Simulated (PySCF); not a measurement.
# Ge3NH8Cl: results and run times by method

Ge3NH8Cl (SMILES [NH2][GeH2][GeH]([Cl])[GeH3]) has 13 atoms, and is taken here as neutral and with spin multiplicity 1. A TDDFT calculation at the B3LYP/def2-SVPD level (225 basis functions) finished in 59 s in PySCF, on 1 thread of an Arm Neoverse V2.

Neighbour distances include: Ge–Ge 2.42 to 2.45 Å, Ge–Cl 2.13 Å, Ge–N 1.81 Å, Ge–H 1.50 to 1.56 Å. TDDFT calculation with polarisability, run with PySCF 2.14.0 (with in-house routines). Settings: def2-SVPD (225 functions); density fitting. B3LYP (8 singlets and 3 triplets) took 59 s on 1 thread of an Arm Neoverse V2. Result: lowest singlet excitation 4.95 eV, HOMO–LUMO gap 5.82 eV.

The geometry is the same as above. NMR calculation with field gradients and fields on a grid, run with PySCF 2.14.0 (with in-house routines). Settings: pcSseg-1 (204 functions); density fitting. PBE0 took 48 s on 1 thread of an Arm Neoverse V2. Result: mean H shielding 28.38 ppm, HOMO–LUMO gap 6.30 eV.

Times are wall-clock times, each measured once on a host shared with other jobs, which makes it rough. The results hold for the settings shown, and need not be converged.
